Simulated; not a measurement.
# What LDA and CCSD(T) cost for GaSi2H4OF

GaSi2H4OF (SMILES O[SiH]1[GaH][SiH]1F) has 9 atoms, and is taken here as neutral and with spin multiplicity 1. A run at the CCSD(T)/def2-TZVPP level (250 basis functions) finished in 4.1 min, on 4 threads of an Arm Neoverse V1. Every run below took under five minutes.

Neighbour distances include: Ga–Si 2.34 to 2.48 Å, Si–Si 2.27 Å, Si–F 1.61 Å, Si–O 1.65 Å. Single points, computed with an electronic-structure code. Each one ran with 4 threads of an Arm Neoverse V1.

| Method | Basis | Energy (hartree) | Correlation energy (hartree) | HOMO–LUMO gap (eV) | Dipole (D) | Wall time | Notes |
| --- | --- | --- | --- | --- | --- | --- | --- |
| LDA | def2-TZVPP (250 functions) | −2674.95738 | – | 3.06 | – | 1.6 s |  |
| revPBE-D4 | def2-TZVPP (250 functions) | −2681.17800 | – | 3.20 | – | 2.7 s |  |
| B97M-V | def2-TZVPP (250 functions) | −2680.90672 | – | 3.52 | – | 12 s |  |
| r²SCAN-D4 | def2-TZVPP (250 functions) | −2681.33959 | – | 3.56 | 1.74 | 6.5 s | also forces |
| HSE06-D4 | def2-TZVPP (250 functions) | −2680.78995 | – | 4.10 | – | 4.7 s |  |
| PBE0-D4 | def2-TZVPP (250 functions) | −2680.81111 | – | 4.85 | – | 4.4 s |  |
| r²SCAN0-D4 | def2-TZVPP (250 functions) | −2681.27659 | – | 5.09 | – | 8.0 s |  |
| B2PLYP | def2-TZVPP (250 functions) | −2680.76372 | – | – | – | 8.0 s | 21 frozen orbitals |
| MP2 | def2-QZVPP (463 functions) | −2679.22356 | −1.26880 | – | – | 29 s | 21 frozen orbitals |
| RPA@PBE | def2-TZVPP (250 functions) | −2679.32557 | −1.52888 | – | – | 6.5 s | 21 frozen orbitals |
| CCSD(T) | def2-TZVPP (250 functions) | −2678.91122 | −1.02262 | – | – | 4.1 min | 21 frozen orbitals |

On like hardware and at like settings, B2PLYP/def2-TZVPP took about 4.9 times as long as LDA/def2-TZVPP, RPA@PBE/def2-TZVPP about 3.9 times and CCSD(T)/def2-TZVPP about 150 times. No ratio to LDA/def2-TZVPP is drawn for r²SCAN-D4/def2-TZVPP or MP2/def2-QZVPP, since the runs differ in settings.

The CCSD(T)/def2-TZVPP run was launched with `dft run in.yaml --threads 4 --pin off --events-out ev --progress --plain --max-ram 10444MiB`.

Times are wall-clock times, each measured once on a host shared with other jobs, which makes it rough. The times of the program are those of a development build of December 2026. Unless noted, its times include a search for a lower state from other starts. Results belong to these settings; their convergence is not shown here.
